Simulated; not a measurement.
# The cost of calculations on BSiNH5F

BSiNH5F (SMILES NB(F)[SiH3]) has 9 atoms, and is taken here as neutral and with spin multiplicity 3, which need not be its ground state. A run at the ωB97/6-31G level (50 basis functions) needed 18 s, on 2 threads of an Arm Neoverse V2. Every run below took under a minute.

Neighbour distances include: B–Si 2.03 Å, B–F 1.34 Å, B–N 1.39 Å, Si–H 1.49 Å. Single points, run with an electronic-structure code. Hardware for each run: 2 threads of an Arm Neoverse V2.

| Method | Basis | Energy (hartree) | Dipole (D) | Wall time | Notes |
| --- | --- | --- | --- | --- | --- |
| wPBEh | def2-mTZVP (94 functions) | −471.60039 | – | 12 s | restricted open-shell |
| ωB97 | 6-31G (50 functions) | −471.64935 | 2.32 | 18 s | unrestricted; also forces |

No cost ratio is given, since the runs differ in settings.

The ωB97/6-31G run was launched with `dft run in.yaml --threads 2 --pin off --events-out ev --progress --plain --max-ram 4352MiB`.

Times are wall-clock times, each measured once on a shared host, where other jobs can slow it. The times of the program are those of a development build of December 2026. Unless noted, its times include a search for a lower state from other starts. Results belong to these settings; their convergence is not shown here.
